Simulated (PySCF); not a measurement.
# Timings for C2H12N2O2Si3: LDA and B3LYP

C2H12N2O2Si3 (SMILES COC(=O)[SiH2][SiH](N)N[SiH3]) has 21 atoms, and is taken here as neutral and with spin multiplicity 1. An NMR calculation at the B3LYP/6-31G* level (162 basis functions) finished in 48 s in PySCF, on 1 thread of an Arm Neoverse N1.

Neighbour distances include: Si–Si 2.31 Å, Si–N 1.72 to 1.74 Å, Si–C 1.92 Å, C–O 1.21 to 1.43 Å. NMR calculations, computed with PySCF 2.14.0 (with in-house routines). Settings: density fitting. Each run used 1 thread of an Arm Neoverse N1.
- LDA (def2-SVP, 198 functions): 60 s; mean C shielding 81.6 ppm, mean H shielding 27.69 ppm, HOMO–LUMO gap 4.06 eV
- B3LYP (6-31G*, 162 functions): 48 s; mean C shielding 82.4 ppm, mean H shielding 29.09 ppm, HOMO–LUMO gap 6.15 eV

No ratio is drawn from the two times, since the runs differ in settings.

Each time is the wall time of a single run on a shared host, where other jobs can slow it. The results hold for the settings shown, and need not be converged.
